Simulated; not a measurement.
# Timings for C3H6BF: r²SCAN, CCSD(T) and more

C3H6BF (SMILES BC1CC1F) has 11 atoms, and is taken here as neutral and with spin multiplicity 1. A run at the CCSD(T)/def2-SVP level (100 basis functions) finished in 4.2 s, on 2 threads of an Intel Xeon 6975P-C (Granite Rapids). Every run below took under ten seconds.

Neighbour distances include: C–F 1.36 Å, C–C 1.47 to 1.57 Å, B–C 1.53 Å, C–H 1.09 to 1.10 Å. Single points, computed with an electronic-structure code. Hardware for each run: 2 threads of an Intel Xeon 6975P-C (Granite Rapids).
- MP2 (def2-TZVPP, 239 functions; 5 frozen orbitals): 3.3 s; energy −242.10390 hartree, correlation energy −0.84698 hartree
- CCSD(T) (def2-SVP, 100 functions; 5 frozen orbitals): 4.2 s; energy −241.72189 hartree, correlation energy −0.74347 hartree

No cost ratio is given, since the runs differ in settings.

Another geometry was used too. Neighbour distances include: C–F 1.36 Å, C–C 1.47 to 1.53 Å, B–C 1.54 Å, C–H 1.08 Å. Single point, computed with an electronic-structure code. Settings: def2-SVP (100 functions); no search from other starts. r²SCAN-D4 took 0.84 s on 2 threads of an Intel Xeon 6975P-C (Granite Rapids). Result: energy −242.24075 hartree, HOMO–LUMO gap 5.05 eV.

The CCSD(T)/def2-SVP run was launched with `dft run input.yaml --threads 2 --pin off --max-ram 5220MiB --events-out events.jsonl --progress --plain --runs-dir runs`.

Each time is the wall time of a single run on a shared host, where other jobs can slow it. The program was a development build of December 2026, and later builds may differ in speed. Unless noted, its times include a search for a lower state from other starts. The results hold for the settings shown, and need not be converged.
